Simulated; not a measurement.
Cu3H3: results and run times by method

Cu3H3 has 6 atoms, and is taken here with a charge of −1 and with spin multiplicity 2. A run at the CCSD(T)/def2-SVPD level (126 basis functions) took 47 s, on 4 threads of an Arm Neoverse V2, building on an earlier run.

Neighbour distances: Cu–Cu 2.50 to 2.54 Å, Cu–H 1.54 to 1.73 Å. Single points, run with an electronic-structure code. Settings: unrestricted; no search from other starts; started from an earlier run. Each run used 4 threads of an Arm Neoverse V2.

Method      Basis                       Energy (hartree)  Correlation energy (hartree)  Wall time  Notes
BLYP-D4     def2-TZVPD (171 functions)  −4923.74556       –                             4.7 s
PBE-D4      def2-TZVPD (171 functions)  −4922.72097       –                             4.7 s      also forces
r²SCAN-D4   def2-TZVPD (171 functions)  −4923.40643       –                             12 s
PBE0-D4     def2-TZVPD (171 functions)  −4922.68974       –                             9.0 s
r²SCAN0-D4  def2-TZVPD (171 functions)  −4923.22621       –                             13 s
CCSD(T)     def2-SVPD (126 functions)   −4918.83994       −0.99774                      47 s       27 frozen orbitals

No ratio to PBE-D4/def2-TZVPD is drawn for the higher levels, since the runs differ in settings. The highest filled level lies above zero in at least one run, where the extra charge is then held only by the finite basis.

The CCSD(T)/def2-SVPD run was launched with:
    dft run in.yaml --threads 4 --pin off --events-out ev --progress --plain --max-ram 3916MiB

Times are wall-clock times, each measured once on a shared host, where other jobs can slow it. The times of the program are those of a development build of December 2026. Results belong to these settings; their convergence is not shown here.
